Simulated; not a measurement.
# How long does CCSD(T) take for CH5AlBN?

CH5AlBN (SMILES [CH3][Al]1[BH][NH]1) has 9 atoms, and is taken here as neutral and with spin multiplicity 1. A run at the CCSD(T)/def2-TZVPP level (205 basis functions) took 50 s, on 2 threads of an Arm Neoverse V2. Every run below took under a minute.

Neighbour distances include: Al–N 1.82 Å, Al–C 1.95 Å, Al–B 2.00 Å, B–N 1.40 Å. Single points, computed with an electronic-structure code. Hardware for each run: 2 threads of an Arm Neoverse V2.

| Method | Basis | Energy (hartree) | Correlation energy (hartree) | HOMO–LUMO gap (eV) | Dipole (D) | Wall time | Notes |
| --- | --- | --- | --- | --- | --- | --- | --- |
| LDA | def2-TZVPP (205 functions) | −361.03695 | – | 3.35 | – | 1.1 s |  |
| revPBE-D4 | def2-TZVPP (205 functions) | −363.13652 | – | 3.50 | – | 2.0 s |  |
| B97M-V | def2-TZVPP (205 functions) | −363.15414 | – | 3.86 | – | 9.0 s |  |
| r²SCAN-D4 | def2-TZVPP (205 functions) | −363.10948 | – | 3.88 | 1.97 | 4.8 s | also forces |
| HSE06-D4 | def2-TZVPP (205 functions) | −362.93377 | – | 4.53 | – | 2.7 s |  |
| PBE0-D4 | def2-TZVPP (205 functions) | −362.94729 | – | 5.30 | – | 3.5 s |  |
| ωB97X-V | def2-TZVPP (205 functions) | −363.13074 | – | 9.47 | – | 7.5 s |  |
| PBE-QIDH | def2-TZVPP (205 functions) | −362.83386 | – | – | – | 4.8 s | 8 frozen orbitals |
| MP2 | def2-QZVPP (391 functions) | −362.49512 | −0.59504 | – | – | 18 s | 8 frozen orbitals |
| RPA@PBE | def2-TZVPP (205 functions) | −362.79426 | −0.94702 | – | – | 6.0 s | 8 frozen orbitals |
| CCSD(T) | def2-TZVPP (205 functions) | −362.50483 | −0.61741 | – | – | 50 s | 8 frozen orbitals |

On like hardware and at like settings, PBE-QIDH/def2-TZVPP took about 4.2 times as long as LDA/def2-TZVPP, RPA@PBE/def2-TZVPP about 5.2 times and CCSD(T)/def2-TZVPP about 43 times. No ratio to LDA/def2-TZVPP is drawn for r²SCAN-D4/def2-TZVPP or MP2/def2-QZVPP, since the runs differ in settings.

The CCSD(T)/def2-TZVPP run was launched with `dft run in.yaml --threads 2 --pin off --events-out ev --progress --plain --max-ram 4352MiB`.

Each time is the wall time of a single run on a host shared with other jobs, which makes it rough. The times of the program are those of a development build of December 2026. Unless noted, its times include a search for a lower state from other starts. The results hold for the settings shown, and need not be converged.
